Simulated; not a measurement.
# The cost of calculations on Mg31O32

The system is a supercell of composition Mg31O32 with a charge of +1 per cell. A run at the HSE06 level (63 atoms, 1×1×1 shifted k mesh) needed 2.3 min, on one NVIDIA H100 GPU and 4 threads of an AMD EPYC 7R13 (Zen 3). Every run below took under five minutes.

Cell: 63 atoms, edges of 8.429 Å, angles of 90°, 9.51 Å³ per atom. Single points with forces, populations and analysis of states, computed with an electronic-structure code. Settings: a 1×1×1 shifted k mesh; spin-polarised; symmetry off. Each one ran with one NVIDIA H100 GPU and 4 threads of an AMD EPYC 7R13 (Zen 3).

| Method | Basis | Gap (eV) | Largest force (eV/Å) | Net moment (μB) | Wall time |
| --- | --- | --- | --- | --- | --- |
| r²SCAN | PAW, 500 eV | none | 0.084 | 3.00 | 13 s |
| HSE06 | PAW, 420 eV | 0.41 | 0.424 | 3.00 | 2.3 min |

No ratio is drawn from the two times, since the runs differ in settings. At one k point in this cell, the results of HSE06 may be off.

The HSE06 run was launched with `dft run in.yaml --threads 4 --pin off --max-ram 61750MiB --runs-dir r --events-out ev --progress --plain --backend cuda --devices 0, --max-vram 37GiB`.

Each time is the wall time of a single run on a shared host, where other jobs can slow it. Other jobs may have used the GPU too. The program was a development build of December 2026, and later builds may differ in speed. With spin, its times can include a search for a lower state. Gaps lie between the cell's highest filled and lowest empty level on the k mesh. The 1×1×1 mesh is coarse, and a denser one would cost more. The results hold for the settings shown, and need not be converged.
